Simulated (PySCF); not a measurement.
Timings for C6H11BO2: ωB97X-D and PBE0

C6H11BO2 (SMILES CC(C)(C)C#CB(O)O) has 20 atoms, and is taken here as neutral and with spin multiplicity 1. An NMR calculation at the PBE0/pcSseg-1 level (208 basis functions) took 68 s in PySCF, on 1 thread of an Arm Neoverse N1. Every run below took under five minutes.

Neighbour distances include: B–O 1.36 Å, C–C 1.22 to 1.54 Å, B–C 1.53 Å, O–H 0.96 Å. NMR calculations, run with PySCF 2.14.0 (with in-house routines). Settings: pcSseg-1 (208 functions); density fitting. Hardware for each run: 1 thread of an Arm Neoverse N1.

Method   Mean C shielding (ppm)  Mean H shielding (ppm)  HOMO–LUMO gap (eV)  Wall time  Notes
PBE0     130.4                   29.41                   7.51                68 s       continuum solvent, methanol
ωB97X-D  130.2                   29.88                   11.05               84 s

No cost ratio is given, since the runs differ in settings.

Times are wall-clock times, each measured once on a host shared with other jobs, which makes it rough. The results hold for the settings shown, and need not be converged.
